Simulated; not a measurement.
# What PBE and CCSD(T) cost for C2H6O3W

C2H6O3W has 12 atoms, and is taken here as neutral and with spin multiplicity 1. A run at the CCSD(T)/def2-SVP level (132 basis functions) took 33 s, on 4 threads of an Arm Neoverse V1, building on an earlier run. Every run below took under a minute.

Neighbour distances include: W–O 1.90 to 1.92 Å, W–C 1.75 Å, C–C 1.47 Å, O–H 0.96 to 0.97 Å. Single points, computed with an electronic-structure code. Settings: no search from other starts; core potential; started from an earlier run. Each run used 4 threads of an Arm Neoverse V1.

| Method | Basis | Energy (hartree) | Correlation energy (hartree) | HOMO–LUMO gap (eV) | Dipole (D) | Wall time | Notes |
| --- | --- | --- | --- | --- | --- | --- | --- |
| PBE-D4 | def2-TZVP (231 functions) | −372.54466 | – | 3.95 | 0.96 | 3.0 s | also forces |
| r²SCAN-D4 | def2-TZVP (231 functions) | −372.71320 | – | 4.34 | – | 4.9 s |  |
| PBE0-D4 | def2-TZVP (231 functions) | −372.48002 | – | 6.05 | – | 3.5 s |  |
| r²SCANh-D4 | def2-TZVP (231 functions) | −372.66441 | – | 5.13 | – | 5.5 s |  |
| ωB97X-V | def2-TZVP (231 functions) | −372.67624 | – | 10.23 | – | 11 s |  |
| MP2 | def2-TZVP (231 functions) | −371.89048 | −1.49367 | – | – | 3.7 s | 5 frozen orbitals |
| RPA@PBE | def2-TZVP (231 functions) | −372.48705 | −2.18210 | – | – | 7.5 s | 5 frozen orbitals |
| CCSD(T) | def2-SVP (132 functions) | −371.25810 | −1.25338 | – | – | 33 s | 5 frozen orbitals |

No ratio to PBE-D4/def2-TZVP is drawn for the higher levels, since the runs differ in settings.

The CCSD(T)/def2-SVP run was launched with `dft run in.yaml --threads 4 --pin off --events-out ev --progress --plain --max-ram 4787MiB`.

Each time is the wall time of a single run on a shared host, where other jobs can slow it. The times of the program are those of a development build of December 2026. Results belong to these settings; their convergence is not shown here.
